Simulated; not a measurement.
# What PBE and PBE0 cost for CCl2InN

CCl2InN has 5 atoms, and is taken here as neutral and with spin multiplicity 3, which need not be its ground state. A run at the PBE0-D4/def2-TZVP level (186 basis functions) finished in 15 s, on 4 threads of an Arm Neoverse V2.

Neighbour distances: In–Cl 2.32 Å, In–C 2.10 Å, C–N 1.16 Å. Single points, run with an electronic-structure code. Settings: def2-TZVP (186 functions); unrestricted; no search from other starts; core potential. Each run used 4 threads of an Arm Neoverse V2.
- PBE-D4 (started from an earlier run): 8.0 s; energy −1202.89659 hartree
- r²SCAN-D4 (started from an earlier run): 61 s; energy −1203.32377 hartree
- PBE0-D4: 15 s; energy −1202.93092 hartree

No ratio to PBE-D4 is drawn for r²SCAN-D4 or PBE0-D4, because of different settings or a start from an earlier run.

The PBE0-D4 run was launched with `dft run in.yaml --threads 4 --pin off --events-out ev --progress --plain --max-ram 3916MiB`.

Each time is the wall time of a single run on a shared host, where other jobs can slow it. The program was a development build of December 2026, and later builds may differ in speed. The results hold for the settings shown, and need not be converged.
